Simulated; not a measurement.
# C7H7B: results and run times by method

C7H7B (SMILES C#CC#CBCC=C) has 15 atoms, and is taken here as neutral and with spin multiplicity 1. A run at the CCSD(T)/def2-SVP level (147 basis functions) finished in 20 s, on 4 threads of an Intel Xeon Platinum 8259CL (Cascade Lake).

Neighbour distances: C–C 1.22 to 1.50 Å, B–C 1.51 to 1.57 Å, C–H 1.07 to 1.12 Å, B–H 1.21 Å. Single points, computed with an electronic-structure code. Each one ran with 4 threads of an Intel Xeon Platinum 8259CL (Cascade Lake).

| Method | Basis | Energy (hartree) | Correlation energy (hartree) | Wall time | Notes |
| --- | --- | --- | --- | --- | --- |
| MP2 | def2-TZVPP (346 functions) | −294.98285 | −1.18271 | 11 s | 8 frozen orbitals |
| CCSD(T) | def2-SVP (147 functions) | −294.55955 | −1.08314 | 20 s | 8 frozen orbitals |

No cost ratio is given, since the runs differ in settings.

Another geometry was used too. Neighbour distances: C–C 1.21 to 1.49 Å, B–C 1.49 to 1.59 Å, C–H 1.05 to 1.10 Å, B–H 1.17 Å. Single point, run with an electronic-structure code. Settings: def2-SVP (147 functions); no search from other starts. r²SCAN-D4 took 1.6 s on 4 threads of an Intel Xeon Platinum 8259CL (Cascade Lake). Result: energy −295.24816 hartree.

The CCSD(T)/def2-SVP run was launched with `dft run input.yaml --threads 4 --pin off --max-ram 7830MiB --events-out events.jsonl --progress --plain --runs-dir runs`.

Times are wall-clock times, each measured once on a host shared with other jobs, which makes it rough. The program was a development build of December 2026, and later builds may differ in speed. Unless noted, its times include a search for a lower state from other starts. Results belong to these settings; their convergence is not shown here.
